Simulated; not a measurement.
# What PBE and PBE0 cost for NaI2

NaI2 has 3 atoms, and is taken here with a charge of −1 and with spin multiplicity 1. A run at the PBE0-D4/def2-TZVPD level (153 basis functions) finished in 2.2 s, on 4 threads of an Arm Neoverse V1, building on an earlier run.

Neighbour distances: I–I 3.38 Å, Na–I 2.89 Å. Single points, computed with an electronic-structure code. Settings: def2-TZVPD (153 functions); no search from other starts; core potential; started from an earlier run. Hardware for each run: 4 threads of an Arm Neoverse V1.

| Method | Energy (hartree) | HOMO–LUMO gap (eV) | Wall time |
| --- | --- | --- | --- |
| PBE-D4 | −757.74078 | 0.80 | 1.6 s |
| r²SCAN-D4 | −758.08542 | 1.34 | 2.6 s |
| PBE0-D4 | −757.80988 | 2.07 | 2.2 s |

No ratio to PBE-D4 is drawn for r²SCAN-D4 or PBE0-D4, because of a start from an earlier run. The highest filled level lies above zero in at least one run, where the extra charge is then held only by the finite basis.

The PBE0-D4 run was launched with `dft run in.yaml --threads 4 --pin off --events-out ev --progress --plain --max-ram 3916MiB`.

Times are wall-clock times, each measured once on a host shared with other jobs, which makes it rough. The times of the program are those of a development build of December 2026. Results belong to these settings; their convergence is not shown here.
